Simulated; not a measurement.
# C14H15IO4S: results and run times by method

C14H15IO4S has 35 atoms, and is taken here with a charge of −1 and with spin multiplicity 2. A run at the PBE-QIDH/def2-TZVP level (735 basis functions) finished in 16 s, on one NVIDIA H100 GPU and 2 threads of an AMD EPYC 7R13 (Zen 3), building on an earlier run.

Neighbour distances include: C–I 2.12 to 2.18 Å, S–O 1.50 to 1.52 Å, C–S 1.81 Å, C–O 1.34 to 1.43 Å. No bond of normal length joins C13H12IO and CH3O3S, which come within 1.96 Å. Single points, run with an electronic-structure code. Settings: def2-TZVP (735 functions); unrestricted; no search from other starts; density fitting; core potential. Hardware for each run: one NVIDIA H100 GPU and 2 threads of an AMD EPYC 7R13 (Zen 3).

| Method | Energy (hartree) | Wall time | Notes |
| --- | --- | --- | --- |
| PBE-D4 | −1538.46550 | 9.5 s | started from an earlier run |
| PBE0-D4 | −1538.53993 | 12 s |  |
| PBE-QIDH | −1538.10711 | 16 s | 27 frozen orbitals; started from an earlier run |

No ratio to PBE-D4 is drawn for PBE0-D4 or PBE-QIDH, because of different settings or a start from an earlier run. The highest filled level lies above zero in at least one run, where the extra charge is then held only by the finite basis.

The PBE-QIDH run was launched with `dft run in.yaml --threads 2 --pin off --events-out ev --progress --plain --max-ram 32768MiB --backend cuda --devices 0, --max-vram 18GiB`.

Each time is the wall time of a single run on a shared host, where other jobs can slow it. Other jobs may have used the GPU too. The times of the program are those of a development build of December 2026. The results hold for the settings shown, and need not be converged.
